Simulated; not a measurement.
Timings for InH2OF3: PBE, PBE0 and more

InH2OF3 has 7 atoms, and is taken here as neutral and with spin multiplicity 3, which need not be its ground state. A run at the PBE0-D4/def2-TZVP level (186 basis functions) needed 14 s, on 4 threads of an Arm Neoverse V2.

Neighbour distances: In–F 1.94 to 1.96 Å, In–O 2.28 Å, O–H 0.97 Å. Single points, computed with an electronic-structure code. Settings: def2-TZVP (186 functions); unrestricted; no search from other starts; core potential. Each one ran with 4 threads of an Arm Neoverse V2.

Method     Energy (hartree)  Wall time  Notes
PBE-D4     −565.83061        16 s       started from an earlier run
r²SCAN-D4  −566.09088        17 s       started from an earlier run
PBE0-D4    −565.78997        14 s

No ratio to PBE-D4 is drawn for r²SCAN-D4 or PBE0-D4, because of different settings or a start from an earlier run.

The PBE0-D4 run was launched with:
    dft run in.yaml --threads 4 --pin off --events-out ev --progress --plain --max-ram 3916MiB

Each time is the wall time of a single run on a host shared with other jobs, which makes it rough. The times of the program are those of a development build of December 2026. Results belong to these settings; their convergence is not shown here.
